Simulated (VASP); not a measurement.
How long does r²SCAN take for W7SbS16?

The system is a supercell of composition W7SbS16 with a charge of −1 per cell. A run at the r²SCAN level (24 atoms, 4×4×2 k mesh) took 50 min in VASP, with 1 MPI rank on an Intel Xeon Platinum 8375C (Ice Lake).

Cell: 24 atoms, edges of 6.360, 6.360 and 12.500 Å, angles of 90°, 90° and 120°, 18.24 Å³ per atom. Single points with forces and stress, computed with VASP 6.6.1. Settings: plane waves to 520 eV with PAW (S, Sb, W_sv); a 4×4×2 k mesh; no spin polarisation.

Method  Largest force (eV/Å)  Wall time  Hardware                                          Notes
PBE     0.018                 23 min     1 MPI rank, AMD EPYC 7R13 (Zen 3)
r²SCAN  0.266                 50 min     1 MPI rank, Intel Xeon Platinum 8375C (Ice Lake)  also field gradients

No cost ratio is given, since the runs differ in hardware and settings. The time of r²SCAN includes a first step with PBE, which took 11 min.

Each step of the r²SCAN run was launched with:
    mpirun -np 1 vasp_std > vasp.out

Times are wall-clock times, each measured once on a shared host, where other jobs can slow it. The results hold for the settings shown, and need not be converged.
